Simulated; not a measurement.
# Timings for C3H8FGaO: PBE, CCSD(T) and more

C3H8FGaO (SMILES CC(C)[O][GaH][F]) has 14 atoms, and is taken here as neutral and with spin multiplicity 1. A run at the CCSD(T)/def2-TZVPP level (315 basis functions) finished in 8.5 s, on one NVIDIA H100 GPU and 2 threads of an AMD EPYC 7R13 (Zen 3). Every run below took under ten seconds.

Neighbour distances include: Ga–F 1.76 Å, Ga–O 1.77 Å, C–O 1.42 Å, C–C 1.52 Å. Single points, run with an electronic-structure code. Hardware for each run: one NVIDIA H100 GPU and 2 threads of an AMD EPYC 7R13 (Zen 3).

| Method | Basis | Energy (hartree) | Correlation energy (hartree) | HOMO–LUMO gap (eV) | Dipole (D) | Wall time | Notes |
| --- | --- | --- | --- | --- | --- | --- | --- |
| PBE-D4 | def2-TZVPP (315 functions) | −2218.61973 | – | 5.03 | 0.99 | 2.9 s | also forces |
| r²SCAN-D4 | def2-TZVPP (315 functions) | −2219.08864 | – | 5.61 | 0.99 | 2.7 s | also forces |
| PBE0-D4 | def2-TZVPP (315 functions) | −2218.67760 | – | 7.29 | – | 2.8 s |  |
| ωB97M-V | def2-TZVPP (315 functions) | −2219.02694 | – | 11.35 | 0.95 | 6.5 s | also forces |
| ωB97X-V | def2-TZVPP (315 functions) | −2218.98055 | – | 11.68 | – | 3.0 s |  |
| B2PLYP | def2-TZVPP (315 functions) | −2218.66929 | – | – | – | 2.8 s | 14 frozen orbitals |
| MP2 | def2-QZVPP (614 functions) | −2217.62503 | −1.56634 | – | – | 9.0 s | 14 frozen orbitals |
| CCSD(T) | def2-TZVPP (315 functions) | −2217.32519 | −1.32129 | – | – | 8.5 s | 14 frozen orbitals |

No ratio to PBE-D4/def2-TZVPP is drawn for the higher levels, because of different settings or a GPU on a shared host.

The CCSD(T)/def2-TZVPP run was launched with `dft run in.yaml --threads 2 --pin off --events-out ev --progress --plain --max-ram 22528MiB --backend cuda --devices 0, --max-vram 18GiB`.

Times are wall-clock times, each measured once on a host shared with other jobs, which makes it rough. Other jobs may have used the GPU too. The program was a development build of December 2026, and later builds may differ in speed. Unless noted, its times include a search for a lower state from other starts. The results hold for the settings shown, and need not be converged.
